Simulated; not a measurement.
# How long does CCSD(T) take for C3H6OZn?

C3H6OZn has 11 atoms, and is taken here as neutral and with spin multiplicity 1. A run at the CCSD(T)/def2-SVP level (117 basis functions) took 29 s, on 2 threads of an Arm Neoverse V1. Every run below took under a minute.

Neighbour distances include: Zn–O 1.83 Å, C–O 1.34 Å, C–C 1.36 to 1.50 Å, Zn–H 1.52 Å. Single points, computed with an electronic-structure code. Hardware for each run: 2 threads of an Arm Neoverse V1.

| Method | Basis | Energy (hartree) | Correlation energy (hartree) | HOMO–LUMO gap (eV) | Dipole (D) | Wall time | Notes |
| --- | --- | --- | --- | --- | --- | --- | --- |
| PBE0 | def2-TZVPD (256 functions) | −1972.13006 | – | 5.60 | 1.37 | 13 s | also forces |
| MP2 | def2-TZVPP (272 functions) | −1971.39447 | −1.58284 | – | – | 9.9 s | 9 frozen orbitals |
| CCSD(T) | def2-SVP (117 functions) | −1970.36965 | −1.02123 | – | – | 29 s | 9 frozen orbitals |

No ratio to PBE0/def2-TZVPD is drawn for MP2/def2-TZVPP or CCSD(T)/def2-SVP, since the runs differ in settings.

Another geometry was used too. Neighbour distances include: Zn–O 1.74 Å, C–O 1.33 Å, C–C 1.33 to 1.50 Å, Zn–H 1.46 Å. Single point, run with an electronic-structure code. Settings: def2-SVP (117 functions); no search from other starts. r²SCAN-D4 took 2.8 s on 2 threads of an Arm Neoverse V1. Result: energy −1972.00261 hartree.

The CCSD(T)/def2-SVP run was launched with `dft run input.yaml --threads 2 --pin off --max-ram 4350MiB --events-out events.jsonl --progress --plain --runs-dir runs`.

Times are wall-clock times, each measured once on a shared host, where other jobs can slow it. The times of the program are those of a development build of December 2026. Unless noted, its times include a search for a lower state from other starts. The results hold for the settings shown, and need not be converged.
